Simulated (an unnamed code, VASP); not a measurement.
# The cost of calculations on CaTi

The system is a crystal of composition CaTi. A run at the PBE0 level (2 atoms, 5×5×5 k mesh) finished in 80 min in VASP, with 1 MPI rank on an AMD EPYC (Zen 5).

Starting cell: 2 atoms, space group Pm-3m, edges of 3.744 Å, angles of 90°, 26.24 Å³ per atom. Relaxation of cell and atoms, computed with the unnamed code. Settings: plane waves to 500 eV with PAW; a 14×14×14 k mesh; no spin polarisation; r²SCAN. Result: relaxed volume 26.40 Å³/atom, no gap.

Another cell: 2 atoms, space group Pm-3m, edges of 3.644 Å, angles of 90°, 24.20 Å³ per atom. Single point with populations, computed with VASP 6.6.1. Settings: plane waves to 400 eV with PAW (Ca_sv, Ti_sv); a 5×5×5 k mesh; spin-polarised. PBE0 took 80 min with 1 MPI rank on an AMD EPYC (Zen 5). Result: no gap, pressure 4.6 GPa, net moment 0.83 μB.

The time of PBE0 includes a first step with PBE, which took 8.7 s.

Each step of the PBE0 run was launched with `mpirun -np 1 vasp_std > vasp.out`.

Each time is the wall time of a single run on a shared host, where other jobs can slow it. The unnamed code was a development build of December 2026. Results belong to these settings; their convergence is not shown here.
